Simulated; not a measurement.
# What HF and r²SCAN cost for C4H5FOSi

C4H5FOSi (SMILES C=C1O[SiH2]C=C1F) has 12 atoms, and is taken here as neutral and with spin multiplicity 1. A run at the r²SCAN-D4/def2-SVP level (127 basis functions) took 3.3 s, on 2 threads of an Intel Xeon at 2.7 GHz.

Neighbour distances include: Si–O 1.65 Å, Si–C 1.88 Å, C–F 1.34 Å, C–O 1.36 Å. Single points, computed with an electronic-structure code. Each one ran with 2 threads of an Intel Xeon at 2.7 GHz.

| Method | Basis | Energy (hartree) | Wall time | Notes |
| --- | --- | --- | --- | --- |
| r²SCAN-D4 | def2-SVP (127 functions) | −619.44850 | 3.3 s | no search from other starts |
| HF | STO-3G (44 functions) | −609.98793 | 0.51 s |  |

No ratio is drawn from the two times, since the runs differ in settings.

The r²SCAN-D4/def2-SVP run was launched with `dft run input.yaml --threads 2 --pin off --max-ram 4350MiB --events-out events.jsonl --progress --plain --runs-dir runs`.

Times are wall-clock times, each measured once on a shared host, where other jobs can slow it. The times of the program are those of a development build of December 2026. Unless noted, its times include a search for a lower state from other starts. Results belong to these settings; their convergence is not shown here.
